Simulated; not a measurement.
Timings for SnGeNH6Cl: r²SCAN, CCSD(T) and more

SnGeNH6Cl (SMILES [NH3+][SnH-][GeH2][Cl]) has 10 atoms, and is taken here as neutral and with spin multiplicity 1. A run at the CCSD(T)/def2-SVP level (120 basis functions) needed 16 s, on 2 threads of an Intel Xeon 6975P-C (Granite Rapids).

Neighbour distances include: Sn–Ge 2.72 Å, Sn–N 2.37 Å, Ge–Cl 2.25 Å, Sn–H 1.78 Å. Single points, run with an electronic-structure code. Settings: core potential. Each one ran with 2 threads of an Intel Xeon 6975P-C (Granite Rapids).

Method   Basis                       Energy (hartree)  Correlation energy (hartree)  Wall time  Notes
MP2      def2-TZVPP (255 functions)  −2807.26383       −1.00272                      7.8 s      19 frozen orbitals
CCSD(T)  def2-SVP (120 functions)    −2806.48373       −0.71901                      16 s       19 frozen orbitals

No ratio is drawn from the two times, since the runs differ in settings.

Another geometry was used too. Neighbour distances include: Sn–Ge 2.70 Å, Sn–N 2.36 Å, Ge–Cl 2.19 Å, Sn–H 1.77 Å. Single point, computed with an electronic-structure code. Settings: def2-SVP (120 functions); no search from other starts; core potential. r²SCAN-D4 took 1.8 s on 2 threads of an Intel Xeon 6975P-C (Granite Rapids). Result: energy −2809.48761 hartree, HOMO–LUMO gap 3.63 eV.

The CCSD(T)/def2-SVP run was launched with:
    dft run input.yaml --threads 2 --pin off --max-ram 4350MiB --events-out events.jsonl --progress --plain --runs-dir runs

Times are wall-clock times, each measured once on a host shared with other jobs, which makes it rough. The program was a development build of December 2026, and later builds may differ in speed. Unless noted, its times include a search for a lower state from other starts. The results hold for the settings shown, and need not be converged.
